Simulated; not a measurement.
# The cost of calculations on Si31SbH

The system is a supercell of composition Si31SbH with a charge of −1 per cell. A run at the HSE06 level (33 atoms, 1×1×1 shifted k mesh) took 68 s, on 8 threads of an Arm Neoverse V1, building on an earlier run. Every run below took under five minutes.

Cell: 33 atoms, edges of 9.474 Å, angles of 109.5°, 19.84 Å³ per atom. Single points with forces, run with an electronic-structure code. Settings: a 1×1×1 shifted k mesh; spin-polarised; total moment held. Each one ran with 8 threads of an Arm Neoverse V1.

| Method | Basis | Gap (eV) | Largest force (eV/Å) | Net moment (μB) | Wall time | Notes |
| --- | --- | --- | --- | --- | --- | --- |
| PBE | PAW (an earlier set), 550 eV | 0.16 | 0.007 | 1.00 | 9.4 s |  |
| r²SCAN | PAW (an earlier set), 500 eV | 0.22 | 0.234 | 1.00 | 17 s |  |
| HSE06 | PAW (an earlier set), 420 eV | – | 0.206 | – | 68 s | started from an earlier run; also populations, field gradients and analysis of states |

No ratio to PBE is drawn for r²SCAN or HSE06, since the runs differ in settings. At one k point in this cell, the results of HSE06 may be off.

The HSE06 run was launched with `dft run input.yaml --threads 8 --pin off --max-ram 19783MiB --backend cpu --events-out ev --progress --plain --runs-dir out`.

Times are wall-clock times, each measured once on a shared host, where other jobs can slow it. The program was a development build of December 2026, and later builds may differ in speed. With spin, its times can include a search for a lower state. Gaps lie between the cell's highest filled and lowest empty level on the k mesh. The 1×1×1 mesh is coarse, and a denser one would cost more. Results belong to these settings; their convergence is not shown here.
